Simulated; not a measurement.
# The cost of calculations on Si2H3O2

Si2H3O2 (SMILES O=[Si]O[SiH3]) has 7 atoms, and is taken here as neutral and with spin multiplicity 2. A run at the CCSD(T)/def2-SVP level (79 basis functions) finished in 9.6 s, on 1 thread of an Intel Xeon 6975P-C (Granite Rapids). Every run below took under a minute.

Neighbour distances: Si–O 1.55 to 1.69 Å, Si–H 1.49 Å. Single points, run with an electronic-structure code. Settings: unrestricted. Each one ran with 1 thread of an Intel Xeon 6975P-C (Granite Rapids).

| Method | Basis | Energy (hartree) | Correlation energy (hartree) | Dipole (D) | Wall time | Notes |
| --- | --- | --- | --- | --- | --- | --- |
| PBE0 | def2-TZVPD (193 functions) | −730.96318 | – | 3.50 | 7.5 s | also forces |
| MP2 | def2-TZVPP (188 functions) | −730.17590 | −0.68900 | – | 14 s | 12 frozen orbitals |
| CCSD(T) | def2-SVP (79 functions) | −729.65841 | −0.58873 | – | 9.6 s | 12 frozen orbitals |

No ratio to PBE0/def2-TZVPD is drawn for MP2/def2-TZVPP or CCSD(T)/def2-SVP, since the runs differ in settings.

Another geometry was used too. Neighbour distances: Si–O 1.51 to 1.64 Å, Si–H 1.46 Å. Single point, computed with an electronic-structure code. Settings: def2-SVP (79 functions); unrestricted; no search from other starts. r²SCAN-D4 took 2.0 s on 1 thread of an Intel Xeon 6975P-C (Granite Rapids). Result: energy −730.83720 hartree.

The CCSD(T)/def2-SVP run was launched with `dft run input.yaml --threads 1 --pin off --max-ram 2610MiB --events-out events.jsonl --progress --plain --runs-dir runs`.

Times are wall-clock times, each measured once on a host shared with other jobs, which makes it rough. The times of the program are those of a development build of December 2026. Unless noted, its times include a search for a lower state from other starts. The results hold for the settings shown, and need not be converged.
